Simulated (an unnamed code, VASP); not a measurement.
MoCo19 at 2 levels of theory: results, times and hardware

The system is a slab of composition MoCo19. A relaxation of the atoms at the r²SCAN+rVV10 level (20 atoms, 12×12×1 k mesh) took 5.1 min in the unnamed code, on one NVIDIA H100 GPU and 2 threads of an AMD EPYC 7R13 (Zen 3).

Starting cell: 20 atoms, edges of 4.937, 4.937 and 19.967 Å, angles of 90°, 90° and 120°. Relaxation of the atoms, computed with the unnamed code. Further output: populations. Settings: plane waves to 500 eV with PAW (an earlier set); a 12×12×1 k mesh; spin-polarised. r²SCAN+rVV10 took 5.1 min on one NVIDIA H100 GPU and 2 threads of an AMD EPYC 7R13 (Zen 3). Result: no gap, net moment 31.22 μB.

Another structure of this composition: 20 atoms, edges of 4.857, 4.857 and 19.838 Å, angles of 90°, 90° and 120°. Single point with forces, stress and populations, run with VASP 6.6.1. Settings: plane waves to 520 eV with PAW (Co, Mo_sv); a 9×9×1 k mesh; spin-polarised; LDA with 1 MPI rank on an AMD EPYC (Zen 5). Result: no gap, largest force 0.027 eV/Å, net moment 26.28 μB.

Each time is the wall time of a single run on a shared host, where other jobs can slow it. Other jobs may have used the GPU too. The times of the unnamed code are those of a development build of December 2026. With spin, its times can include a search for a lower state. Some runs may not have reached the lowest state. The results hold for the settings shown, and need not be converged.
